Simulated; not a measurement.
# Ga3H3S3Br6 at 3 levels of theory: results, times and hardware

Ga3H3S3Br6 has 15 atoms, and is taken here with a charge of −1 and with spin multiplicity 2. A run at the PBE0-D4/def2-TZVP level (561 basis functions) finished in 22 s, on one NVIDIA H100 GPU and 2 threads of an AMD EPYC 7R13 (Zen 3). Every run below took under a minute.

Neighbour distances: Ga–Br 2.28 to 2.31 Å, Ga–S 2.35 to 2.40 Å, S–H 1.36 to 1.37 Å. Single points, computed with an electronic-structure code. Settings: def2-TZVP (561 functions); unrestricted; no search from other starts; density fitting. Hardware for each run: one NVIDIA H100 GPU and 2 threads of an AMD EPYC 7R13 (Zen 3).

| Method | Energy (hartree) | Wall time | Notes |
| --- | --- | --- | --- |
| PBE-D4 | −22412.84539 | 18 s | started from an earlier run |
| revPBE-D4 | −22414.60150 | 16 s | started from an earlier run |
| PBE0-D4 | −22413.59206 | 22 s |  |

No ratio to PBE-D4 is drawn for PBE0-D4, since the runs differ in settings. The highest filled level lies above zero in at least one run, where the extra charge is then held only by the finite basis. A busy host probably lengthened the runs of PBE-D4, revPBE-D4 and PBE0-D4.

The PBE0-D4 run was launched with `dft run in.yaml --threads 2 --pin off --events-out ev --progress --plain --max-ram 32768MiB --backend cuda --devices 0, --max-vram 18GiB`.

Each time is the wall time of a single run on a shared host, where other jobs can slow it. Other jobs may have used the GPU too. The program was a development build of December 2026, and later builds may differ in speed. Results belong to these settings; their convergence is not shown here.
